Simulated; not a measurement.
CH4BFSi at 6 levels of theory: results, times and hardware

CH4BFSi has 8 atoms, and is taken here as neutral and with spin multiplicity 1. A run at the CCSD(T)/def2-TZVPP level (191 basis functions) finished in 53 s, on 2 threads of an Arm Neoverse V2. Every run below took under a minute.

Neighbour distances include: Si–C 1.68 Å, B–C 1.35 Å, Si–H 1.48 Å, F–H 0.95 Å. No bond of normal length joins CH3BSi and HF, which come within 1.93 Å. Single points, run with an electronic-structure code. Settings: def2-TZVPP (191 functions). Each one ran with 2 threads of an Arm Neoverse V2.

Method     Energy (hartree)  Correlation energy (hartree)  HOMO–LUMO gap (eV)  Wall time  Notes
PBE-D4     −454.33558        –                             –                   1.9 s
r²SCAN-D4  −454.56137        –                             –                   3.9 s
B3LYP-D4   −454.71600        –                             –                   2.5 s
PBE0-D4    −454.36820        –                             4.33                2.6 s
ωB97M-V    −454.58932        –                             –                   8.5 s
CCSD(T)    −453.91822        −0.69438                      –                   53 s       8 frozen orbitals

At the same numerical settings on the same kind of machine, r²SCAN-D4 took about 2.1 times as long as PBE-D4, ωB97M-V about 4.6 times and CCSD(T) about 28 times.

The CCSD(T) run was launched with:
    dft run in.yaml --threads 2 --pin off --events-out ev --progress --plain --max-ram 4352MiB

Each time is the wall time of a single run on a host shared with other jobs, which makes it rough. The program was a development build of December 2026, and later builds may differ in speed. Unless noted, its times include a search for a lower state from other starts. The results hold for the settings shown, and need not be converged.
